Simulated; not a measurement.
# Timings for C2H5AlAsN: LDA, CCSD(T) and more

C2H5AlAsN has 10 atoms, and is taken here as neutral and with spin multiplicity 1. A run at the CCSD(T)/def2-TZVPP level (253 basis functions) needed 3.8 min, on 4 threads of an Arm Neoverse V1. Every run below took under five minutes.

Neighbour distances include: C–As 1.97 Å, Al–N 2.19 Å, Al–C 2.06 to 2.15 Å, C–N 1.18 Å. Single points, computed with an electronic-structure code. Hardware for each run: 4 threads of an Arm Neoverse V1.

| Method | Basis | Energy (hartree) | Correlation energy (hartree) | HOMO–LUMO gap (eV) | Dipole (D) | Wall time | Notes |
| --- | --- | --- | --- | --- | --- | --- | --- |
| LDA | def2-TZVPP (253 functions) | −2606.77102 | – | 5.05 | – | 1.6 s |  |
| revPBE-D4 | def2-TZVPP (253 functions) | −2612.05367 | – | 5.19 | – | 2.8 s |  |
| B97M-V | def2-TZVPP (253 functions) | −2611.82554 | – | 5.72 | – | 13 s |  |
| r²SCAN-D4 | def2-TZVPP (253 functions) | −2612.18466 | – | 5.62 | 2.73 | 7.5 s | also forces |
| HSE06-D4 | def2-TZVPP (253 functions) | −2611.74055 | – | 6.43 | – | 4.8 s |  |
| PBE0-D4 | def2-TZVPP (253 functions) | −2611.75266 | – | 7.20 | – | 4.2 s |  |
| r²SCANh-D4 | def2-TZVPP (253 functions) | −2612.16842 | – | 6.39 | – | 8.5 s |  |
| B2PLYP | def2-TZVPP (253 functions) | −2611.69347 | – | – | – | 7.5 s | 17 frozen orbitals |
| MP2 | def2-QZVPP (480 functions) | −2610.47781 | −1.18836 | – | – | 31 s | 17 frozen orbitals |
| RPA@PBE | def2-TZVPP (253 functions) | −2610.56200 | −1.39968 | – | – | 6.5 s | 17 frozen orbitals |
| CCSD(T) | def2-TZVPP (253 functions) | −2610.16757 | −0.93625 | – | – | 3.8 min | 17 frozen orbitals |

With matching settings and hardware, B2PLYP/def2-TZVPP took about 4.6 times as long as LDA/def2-TZVPP, RPA@PBE/def2-TZVPP about 3.9 times and CCSD(T)/def2-TZVPP about 140 times. No ratio to LDA/def2-TZVPP is drawn for r²SCAN-D4/def2-TZVPP or MP2/def2-QZVPP, since the runs differ in settings.

The CCSD(T)/def2-TZVPP run was launched with `dft run in.yaml --threads 4 --pin off --events-out ev --progress --plain --max-ram 10444MiB`.

Times are wall-clock times, each measured once on a host shared with other jobs, which makes it rough. The program was a development build of December 2026, and later builds may differ in speed. Unless noted, its times include a search for a lower state from other starts. The results hold for the settings shown, and need not be converged.
